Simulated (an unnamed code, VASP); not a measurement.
# The cost of calculations on Mo3Si4C4Te6

The system is an interface cell of composition Mo3Si4C4Te6. A run at the r²SCAN level (17 atoms, 6×6×1 k mesh) finished in 1.7 h in VASP, with 1 MPI rank on an Intel Xeon (Emerald Rapids).

Cell: 17 atoms, edges of 6.163, 6.163 and 22.020 Å, angles of 90°, 90° and 120°. Single point with forces, stress and fields on a grid, computed with VASP 6.6.1. Settings: plane waves to 580 eV with PAW (C, Mo_sv, Si, Te); a 6×6×1 k mesh; no spin polarisation. r²SCAN took 1.7 h with 1 MPI rank on an Intel Xeon (Emerald Rapids). Result: gap 1.12 eV, largest force 0.028 eV/Å.

The time of r²SCAN includes a first step with PBE, which took 41 min.

Another structure of this composition: 17 atoms, edges of 6.093, 6.093 and 21.820 Å, angles of 90°, 90° and 120°. Single point with forces and fields on a grid, computed with the unnamed code. Settings: plane waves to 420 eV with fully relativistic PAW; a 6×6×1 k mesh; noncollinear spin; PBEsol+SOC. Result: gap 0.99 eV, largest force 0.078 eV/Å.

Each step of the r²SCAN run was launched with `mpirun -np 1 vasp_std > vasp.out`.

Each time is the wall time of a single run on a host shared with other jobs, which makes it rough. The unnamed code was a development build of December 2026. Gaps lie between the cell's highest filled and lowest empty level on the k mesh. The results hold for the settings shown, and need not be converged.
